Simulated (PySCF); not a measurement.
# TiHI4F at 9 levels of theory: results, times and hardware

TiHI4F has 7 atoms, and is taken here as neutral and with spin multiplicity 1. A run at the CCSD(T)/def2-SVP level (154 basis functions) needed 13 min in PySCF, on 2 threads of an Intel Xeon 6975P-C (Granite Rapids).

Neighbour distances: Ti–I 2.53 to 3.07 Å, Ti–F 1.95 Å, I–H 1.83 Å, Ti–H 2.37 Å. The geometry comes from a search for a transition state. Single points, run with PySCF 2.14.0. Settings: density fitting; core potential. Each run used 2 threads of an Intel Xeon 6975P-C (Granite Rapids).

| Method | Basis | Energy (hartree) | Correlation energy (hartree) | HOMO–LUMO gap (eV) | Dipole (D) | Wall time | Notes |
| --- | --- | --- | --- | --- | --- | --- | --- |
| PBE-D4 | def2-TZVPP (309 functions) | −2140.69645 | – | 1.73 | 0.74 | 59 s |  |
| SVWN5 | def2-TZVPP (309 functions) | −2136.78097 | – | 1.68 | 0.76 | 50 s |  |
| r²SCAN-D4 | def2-TZVPP (309 functions) | −2141.43998 | – | 1.97 | 0.70 | 73 s |  |
| B3LYP-D4 | def2-TZVPP (309 functions) | −2141.43532 | – | 3.09 | 0.75 | 38 s |  |
| PBE0-D4 | def2-TZVPP (309 functions) | −2140.78504 | – | 3.51 | 0.69 | 35 s |  |
| ωB97M-V | def2-TZVPP (309 functions) | −2140.84597 | – | 7.36 | 0.67 | 2.5 min |  |
| B2PLYP | def2-TZVPP (309 functions) | −2140.15198 | – | – | – | 41 s | 22 frozen orbitals |
| MP2 | def2-TZVPP (309 functions) | −2138.03631 | −2.75596 | – | – | 19 s | 22 frozen orbitals |
| CCSD(T) | def2-SVP (154 functions) | −2136.08547 | −1.09707 | – | – | 13 min | 22 frozen orbitals |

On like hardware and at like settings, ωB97M-V/def2-TZVPP took about 2.5 times as long as PBE-D4/def2-TZVPP, B2PLYP/def2-TZVPP about 0.69 times and MP2/def2-TZVPP about 0.32 times. A ratio under one can come from fewer iterations or a quieter host. No ratio to PBE-D4/def2-TZVPP is drawn for CCSD(T)/def2-SVP, since the runs differ in settings.

The CCSD(T)/def2-SVP run was launched with `python input.py`.

Times are wall-clock times, each measured once on a host shared with other jobs, which makes it rough. The results hold for the settings shown, and need not be converged.
